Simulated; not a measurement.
# How long does r²SCAN take for RhIn2P3?

The system is a crystal of composition RhIn2P3. A relaxation of cell and atoms at the r²SCAN+rVV10 level (6 atoms, 6×6×4 k mesh) finished in 5.0 min, on 2 threads of an AMD EPYC 7R13 (Zen 3). Every run below took under ten minutes.

Starting cell: 6 atoms, space group P3m1, edges of 4.142, 4.142 and 7.221 Å, angles of 90°, 90° and 120°, 17.88 Å³ per atom. Relaxation of cell and atoms, computed with an electronic-structure code. Settings: plane waves to 500 eV with PAW; a 6×6×4 k mesh; no spin polarisation. r²SCAN+rVV10 took 5.0 min on 2 threads of an AMD EPYC 7R13 (Zen 3). Result: relaxed volume 20.35 Å³/atom, no gap.

Starting cell: 6 atoms, space group P3m1, edges of 4.669, 4.669 and 7.846 Å, angles of 90°, 90° and 120°, 24.69 Å³ per atom. Relaxation of cell and atoms, run with an electronic-structure code. Further output: fields on a grid. Settings: plane waves to 420 eV with PAW; a 6×6×4 k mesh; no spin polarisation. PBEsol took 45 s on 2 threads of an AMD EPYC 7R13 (Zen 3). Result: relaxed volume 17.88 Å³/atom, no gap.

The r²SCAN+rVV10 run was launched with `dft run input.yaml --threads 2 --pin off --max-ram 29491MiB --backend cpu --events-out ev --progress --plain --runs-dir out`.

Each time is the wall time of a single run on a host shared with other jobs, which makes it rough. The program was a development build of December 2026, and later builds may differ in speed. Results belong to these settings; their convergence is not shown here.
